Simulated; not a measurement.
# MnZn15Si16P32: results and run times by method

The system is a supercell of composition MnZn15Si16P32 with a charge of −1 per cell. A run at the HSE06 level (64 atoms, 1×1×1 shifted k mesh) needed 19 s, on one NVIDIA GB200 GPU and 8 threads of an Arm Neoverse V2. Every run below took under a minute.

Cell: 64 atoms, edges of 10.705, 10.705 and 10.445 Å, angles of 90°, 18.70 Å³ per atom. Single point with forces, populations and analysis of states, run with an electronic-structure code. Settings: plane waves to 420 eV with PAW; a 1×1×1 shifted k mesh; no spin polarisation; symmetry off. HSE06 took 19 s on one NVIDIA GB200 GPU and 8 threads of an Arm Neoverse V2. Result: gap 1.46 eV, largest force 0.967 eV/Å.

The forces show that the atoms are well away from equilibrium.

Starting cell: 64 atoms, edges of 10.705, 10.705 and 10.445 Å, angles of 90°, 18.70 Å³ per atom. Its atoms' positions may differ from those above. Relaxation of the atoms, run with an electronic-structure code. Further output: populations. Settings: plane waves to 420 eV with PAW; a 1×1×1 shifted k mesh; spin-polarised; symmetry off. PBEsol took 19 s on one NVIDIA GB300 GPU and 8 threads of an Arm Neoverse V2. Result: gap 0.21 eV, net moment 4.00 μB.

The HSE06 run was launched with `dft run in.yaml --threads 8 --pin off --max-ram 118750MiB --runs-dir r --events-out ev --progress --plain --backend cuda --devices 0, --max-vram 170GiB`.

Times are wall-clock times, each measured once on a host shared with other jobs, which makes it rough. Other jobs may have used the GPU too. The times of the program are those of a development build of December 2026. With spin, its times can include a search for a lower state. Gaps lie between the cell's highest filled and lowest empty level on the k mesh. Results belong to these settings; their convergence is not shown here.
